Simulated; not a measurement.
# How long does CCSD(T) take for CH8OSi3?

CH8OSi3 (SMILES [SiH3][SiH]1CO[SiH2]1) has 13 atoms, and is taken here as neutral and with spin multiplicity 1. A run at the CCSD(T)/def2-TZVPP level (300 basis functions) took 4.2 min, on 4 threads of an Arm Neoverse V1. Every run below took under five minutes.

Neighbour distances include: Si–Si 2.32 to 2.33 Å, Si–O 1.67 Å, Si–C 1.94 Å, C–O 1.44 Å. Single points, computed with an electronic-structure code. Each run used 4 threads of an Arm Neoverse V1.

| Method | Basis | Energy (hartree) | Correlation energy (hartree) | HOMO–LUMO gap (eV) | Dipole (D) | Wall time | Notes |
| --- | --- | --- | --- | --- | --- | --- | --- |
| PBE-D4 | def2-TZVPP (300 functions) | −986.11156 | – | 4.89 | 1.12 | 3.5 s | also forces |
| r²SCAN-D4 | def2-TZVPP (300 functions) | −986.55186 | – | 5.40 | 1.19 | 6.5 s | also forces |
| B3LYP-D4 | def2-TZVPP (300 functions) | −986.77919 | – | 6.51 | 1.34 | 7.5 s | also forces |
| PBE0-D4 | def2-TZVPP (300 functions) | −986.20496 | – | 6.88 | – | 4.6 s |  |
| ωB97X-V | def2-TZVPP (300 functions) | −986.52050 | – | 11.10 | – | 12 s |  |
| B2PLYP | def2-TZVPP (300 functions) | −986.23589 | – | – | – | 8.0 s | 17 frozen orbitals |
| MP2 | def2-QZVPP (564 functions) | −985.12166 | −0.82848 | – | – | 33 s | 17 frozen orbitals |
| CCSD(T) | def2-TZVPP (300 functions) | −985.13031 | −0.86936 | – | – | 4.2 min | 17 frozen orbitals |

At the same numerical settings on the same kind of machine, r²SCAN-D4/def2-TZVPP took about 1.9 times as long as PBE-D4/def2-TZVPP, and B3LYP-D4/def2-TZVPP about 2.2 times. No ratio to PBE-D4/def2-TZVPP is drawn for the other higher levels, since the runs differ in settings.

The CCSD(T)/def2-TZVPP run was launched with `dft run in.yaml --threads 4 --pin off --events-out ev --progress --plain --max-ram 10444MiB`.

Each time is the wall time of a single run on a shared host, where other jobs can slow it. The program was a development build of December 2026, and later builds may differ in speed. Unless noted, its times include a search for a lower state from other starts. Results belong to these settings; their convergence is not shown here.
